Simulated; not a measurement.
# The cost of calculations on C5H6GeN2

C5H6GeN2 (SMILES C#Cn1cnc[c]1[GeH3]) has 14 atoms, and is taken here as neutral and with spin multiplicity 1. A run at the r²SCAN-D4/def2-SVP level (160 basis functions) finished in 6.6 s, on 2 threads of an Intel Xeon at 2.5 GHz (Skylake/Cascade Lake). Every run below took under ten seconds.

Neighbour distances include: Ge–C 1.93 Å, C–N 1.30 to 1.38 Å, C–C 1.20 to 1.37 Å, Ge–H 1.49 Å. Single points, run with an electronic-structure code. Hardware for each run: 2 threads of an Intel Xeon at 2.5 GHz (Skylake/Cascade Lake).
- r²SCAN-D4 (def2-SVP, 160 functions; no search from other starts): 6.6 s; energy −2379.88340 hartree, HOMO–LUMO gap 4.79 eV
- HF (STO-3G, 59 functions): 1.9 s; energy −2349.65467 hartree

No cost ratio is given, since the runs differ in settings.

The r²SCAN-D4/def2-SVP run was launched with `dft run input.yaml --threads 2 --pin off --max-ram 5220MiB --events-out events.jsonl --progress --plain --runs-dir runs`.

Each time is the wall time of a single run on a host shared with other jobs, which makes it rough. The program was a development build of December 2026, and later builds may differ in speed. Unless noted, its times include a search for a lower state from other starts. The results hold for the settings shown, and need not be converged.
